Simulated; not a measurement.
# The cost of calculations on C2H8KNSn

C2H8KNSn has 13 atoms, and is taken here as neutral and with spin multiplicity 1. A run at the r²SCAN-D4/def2-SVP level (132 basis functions) took 2.8 s, on 2 threads of an Arm Neoverse V2.

Neighbour distances include: K–Sn 3.19 Å, K–N 2.66 Å, K–C 3.27 Å, C–N 1.26 Å. Single points, computed with an electronic-structure code. Hardware for each run: 2 threads of an Arm Neoverse V2.

| Method | Basis | Energy (hartree) | Wall time | Notes |
| --- | --- | --- | --- | --- |
| r²SCAN-D4 | def2-SVP (132 functions) | −949.74255 | 2.8 s | no search from other starts; core potential |
| HF | STO-3G (63 functions) | −6689.43890 | 0.65 s |  |

No ratio is drawn from the two times, since the runs differ in settings.

The r²SCAN-D4/def2-SVP run was launched with `dft run input.yaml --threads 2 --pin off --max-ram 4350MiB --events-out events.jsonl --progress --plain --runs-dir runs`.

Times are wall-clock times, each measured once on a shared host, where other jobs can slow it. The times of the program are those of a development build of December 2026. Unless noted, its times include a search for a lower state from other starts. The results hold for the settings shown, and need not be converged.
